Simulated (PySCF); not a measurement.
# The cost of calculations on C6H8F2O

C6H8F2O (SMILES C=C(C=O)C(C)C(F)F) has 17 atoms, and is taken here as neutral and with spin multiplicity 1. An NMR calculation at the PBE0/pcSseg-1 level (193 basis functions) finished in 26 s in PySCF, on 1 thread of an Arm Neoverse V2. Every run below took under a minute.

Neighbour distances: C–F 1.35 to 1.36 Å, C–O 1.20 Å, C–C 1.33 to 1.53 Å, C–H 1.08 to 1.11 Å. NMR calculations with field gradients, run with PySCF 2.14.0 (with in-house routines). Settings: pcSseg-1 (193 functions); density fitting. Each one ran with 1 thread of an Arm Neoverse V2.

| Method | Mean C shielding (ppm) | Mean H shielding (ppm) | HOMO–LUMO gap (eV) | Wall time | Notes |
| --- | --- | --- | --- | --- | --- |
| revPBE | 71.2 | 27.16 | 3.20 | 40 s | also a triplet excitation |
| PBE0 | 74.0 | 27.12 | 5.81 | 26 s |  |

No ratio is drawn from the two times, since the runs differ in settings.

Each time is the wall time of a single run on a host shared with other jobs, which makes it rough. The results hold for the settings shown, and need not be converged.
